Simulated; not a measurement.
# C2H8BNO at 8 levels of theory: results, times and hardware

C2H8BNO (SMILES CBNCO) has 13 atoms, and is taken here as neutral and with spin multiplicity 1. A run at the CCSD(T)/def2-TZVPP level (267 basis functions) finished in 2.7 min, on 4 threads of an Arm Neoverse V2.

Neighbour distances include: C–O 1.40 Å, C–N 1.44 Å, B–N 1.39 Å, B–C 1.57 Å. Single points, computed with an electronic-structure code. Each run used 4 threads of an Arm Neoverse V2.

| Method | Basis | Energy (hartree) | Correlation energy (hartree) | HOMO–LUMO gap (eV) | Dipole (D) | Wall time | Notes |
| --- | --- | --- | --- | --- | --- | --- | --- |
| PBE-D4 | def2-TZVPP (267 functions) | −235.69332 | – | 5.99 | 0.52 | 2.3 s | also forces |
| r²SCAN-D4 | def2-TZVPP (267 functions) | −235.85482 | – | 6.66 | 0.57 | 4.1 s | also forces |
| B3LYP-D4 | def2-TZVPP (267 functions) | −236.01716 | – | 7.97 | 0.56 | 3.9 s | also forces |
| PBE0-D4 | def2-TZVPP (267 functions) | −235.71773 | – | 8.45 | – | 2.1 s |  |
| ωB97X-V | def2-TZVPP (267 functions) | −235.91955 | – | 12.95 | – | 6.0 s |  |
| B2PLYP | def2-TZVPP (267 functions) | −235.79508 | – | – | – | 4.2 s | 5 frozen orbitals |
| MP2 | def2-QZVPP (525 functions) | −235.50800 | −0.96765 | – | – | 21 s | 5 frozen orbitals |
| CCSD(T) | def2-TZVPP (267 functions) | −235.51117 | −0.98214 | – | – | 2.7 min | 5 frozen orbitals |

With matching settings and hardware, r²SCAN-D4/def2-TZVPP took about 1.8 times as long as PBE-D4/def2-TZVPP, and B3LYP-D4/def2-TZVPP about 1.7 times. No ratio to PBE-D4/def2-TZVPP is drawn for the other higher levels, since the runs differ in settings.

The CCSD(T)/def2-TZVPP run was launched with `dft run in.yaml --threads 4 --pin off --events-out ev --progress --plain --max-ram 10444MiB`.

Each time is the wall time of a single run on a shared host, where other jobs can slow it. The program was a development build of December 2026, and later builds may differ in speed. Unless noted, its times include a search for a lower state from other starts. Results belong to these settings; their convergence is not shown here.
